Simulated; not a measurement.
# Ga10Sb10H28: results and run times by method

Ga10Sb10H28 has 48 atoms, and is taken here as neutral and with spin multiplicity 1. A run at the PBE0-D4/def2-TZVP level (1148 basis functions) took 18 s, on one NVIDIA H100 GPU and 11 threads of an AMD EPYC 7R13 (Zen 3), building on an earlier run. Every run below took under a minute.

Neighbour distances: Ga–Sb 2.64 to 2.73 Å, Sb–H 1.72 Å, Ga–H 1.57 to 1.59 Å. Single points, run with an electronic-structure code. Settings: density fitting; core potential. Each run used one NVIDIA H100 GPU and 11 threads of an AMD EPYC 7R13 (Zen 3).

| Method | Basis | Energy (hartree) | HOMO–LUMO gap (eV) | Dipole (D) | Wall time | Notes |
| --- | --- | --- | --- | --- | --- | --- |
| PBE-D4 | def2-TZVP (1148 functions) | −21665.43465 | 3.15 | – | 9.0 s | no search from other starts; started from an earlier run |
| r²SCAN-D4 | def2-TZVP (1148 functions) | −21669.20776 | 3.45 | 4.86 | 11 s | no search from other starts; started from an earlier run; also forces |
| HF | def2-mTZVP (804 functions) | −21641.58594 | – | 5.87 | 13 s | also forces |
| PBE0-D4 | def2-TZVP (1148 functions) | −21665.98027 | 4.61 | 4.97 | 18 s | no search from other starts; started from an earlier run; also forces |

No ratio to PBE-D4/def2-TZVP is drawn for r²SCAN-D4/def2-TZVP or PBE0-D4/def2-TZVP, since the runs differ in settings.

The PBE0-D4/def2-TZVP run was launched with `dft run in.yaml --threads 11 --pin off --events-out ev --progress --plain --max-ram 174080MiB --backend cuda --devices 0, --max-vram 75GiB`.

Each time is the wall time of a single run on a shared host, where other jobs can slow it. The times of the program are those of a development build of December 2026. Unless noted, its times include a search for a lower state from other starts. Results belong to these settings; their convergence is not shown here.
